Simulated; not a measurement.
How long does CCSD(T) take for B4N3H6Br?

B4N3H6Br (SMILES BN1BNB(Br)NB1) has 14 atoms, and is taken here as neutral and with spin multiplicity 1. A run at the CCSD(T)/def2-SVP level (160 basis functions) finished in 5.1 min, on 2 threads of an AMD EPYC (Zen 3).

Neighbour distances: B–Br 1.95 Å, B–N 1.42 to 1.46 Å, N–H 1.01 Å, B–H 1.20 to 1.21 Å. Single points, run with an electronic-structure code. Each one ran with 2 threads of an AMD EPYC (Zen 3).

Method   Basis                       Energy (hartree)  Correlation energy (hartree)  Wall time  Notes
MP2      def2-TZVPP (349 functions)  −2839.68748       −1.26348                      65 s       16 frozen orbitals
CCSD(T)  def2-SVP (160 functions)    −2838.94041       −1.12290                      5.1 min    16 frozen orbitals

No cost ratio is given, since the runs differ in settings.

Another geometry was used too. Neighbour distances: B–Br 1.89 Å, B–N 1.41 to 1.44 Å, N–H 1.01 Å, B–H 1.17 Å. Single point, computed with an electronic-structure code. Settings: def2-SVP (160 functions); no search from other starts. r²SCAN-D4 took 14 s on 2 threads of an AMD EPYC (Zen 3). Result: energy −2841.05406 hartree, HOMO–LUMO gap 5.74 eV.

The CCSD(T)/def2-SVP run was launched with:
    dft run input.yaml --threads 2 --pin off --max-ram 5220MiB --events-out events.jsonl --progress --plain --runs-dir runs

Each time is the wall time of a single run on a shared host, where other jobs can slow it. The program was a development build of December 2026, and later builds may differ in speed. Unless noted, its times include a search for a lower state from other starts. The results hold for the settings shown, and need not be converged.
